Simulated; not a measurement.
# How long does r²SCAN take for C5H4OS2?

C5H4OS2 (SMILES S=c1ccocc1S) has 12 atoms, and is taken here as neutral and with spin multiplicity 1. A run at the r²SCAN-D4/def2-SVP level (140 basis functions) needed 1.6 s, on 4 threads of an Arm Neoverse V2.

Neighbour distances include: C–S 1.66 to 1.74 Å, C–O 1.33 to 1.34 Å, C–C 1.35 to 1.45 Å, S–H 1.36 Å. Single points, run with an electronic-structure code. Each run used 4 threads of an Arm Neoverse V2.

| Method | Basis | Energy (hartree) | Wall time | Notes |
| --- | --- | --- | --- | --- |
| r²SCAN-D4 | def2-SVP (140 functions) | −1063.87574 | 1.6 s | no search from other starts |
| HF | STO-3G (52 functions) | −1049.46422 | 0.20 s |  |

No cost ratio is given, since the runs differ in settings.

The r²SCAN-D4/def2-SVP run was launched with `dft run input.yaml --threads 4 --pin off --max-ram 7830MiB --events-out events.jsonl --progress --plain --runs-dir runs`.

Times are wall-clock times, each measured once on a shared host, where other jobs can slow it. The times of the program are those of a development build of December 2026. Unless noted, its times include a search for a lower state from other starts. The results hold for the settings shown, and need not be converged.
